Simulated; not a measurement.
# How long does B97 take for C2H3NOS?

C2H3NOS has 8 atoms, and is taken here with a charge of +1 and with spin multiplicity 2. A run at the B97/aug-pcseg-2 level (303 basis functions) took 55 s, on 2 threads of an Arm Neoverse V1. Every run below took under a minute.

Neighbour distances include: C–S 1.62 Å, C–O 1.34 Å, C–N 1.27 Å, C–C 1.44 Å. Single point with forces, run with an electronic-structure code. Settings: aug-pcseg-2 (303 functions); unrestricted. B97 took 55 s on 2 threads of an Arm Neoverse V1. Result: energy −605.73635 hartree.

Another geometry was used too. Neighbour distances include: C–S 1.81 Å, C–O 1.50 Å, C–N 1.42 Å, C–C 1.62 Å. The geometry need not be a minimum. Single point, computed with an electronic-structure code. Settings: def2-TZVP (179 functions); unrestricted. r²SCAN took 20 s on 2 threads of an Arm Neoverse V1. Result: energy −605.62386 hartree.

The B97/aug-pcseg-2 run was launched with `dft run in.yaml --threads 2 --pin off --events-out ev --progress --plain --max-ram 4352MiB`.

Times are wall-clock times, each measured once on a host shared with other jobs, which makes it rough. The times of the program are those of a development build of December 2026. Unless noted, its times include a search for a lower state from other starts. The results hold for the settings shown, and need not be converged.
